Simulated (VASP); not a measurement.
# Timings for La3TlC: LDA, r²SCAN and more

The system is a crystal of composition La3TlC. A run at the r²SCAN level (5 atoms, 5×5×5 k mesh) finished in 6.8 min in VASP, with 1 MPI rank on an Intel Xeon Platinum 8259CL (Cascade Lake). Every run below took under ten minutes.

Cell: 5 atoms, space group Pm-3m, edges of 5.241 Å, angles of 90°, 28.79 Å³ per atom. Single points, computed with VASP 6.6.1. Settings: a 5×5×5 k mesh; no spin polarisation.
- LDA (plane waves to 600 eV with PAW (C, La, Tl_d)): 1.8 min with 1 MPI rank on an AMD EPYC (Zen 3); no gap, pressure −4.2 GPa
- PBEsol (plane waves to 520 eV with PAW (C, La, Tl_d)): 2.0 min with 1 MPI rank on an AMD EPYC 7R13 (Zen 3); no gap, pressure −2.6 GPa
- r²SCAN (plane waves to 520 eV with PAW (C, La, Tl_d)): 6.8 min with 1 MPI rank on an Intel Xeon Platinum 8259CL (Cascade Lake); no gap, pressure 0.0 GPa

No ratio to LDA is drawn for r²SCAN, since the runs differ in hardware and settings. The time of r²SCAN includes a first step with PBE, which took 1.7 min.

Each step of the r²SCAN run was launched with `mpirun -np 1 vasp_std > vasp.out`.

Each time is the wall time of a single run on a host shared with other jobs, which makes it rough. The results hold for the settings shown, and need not be converged.
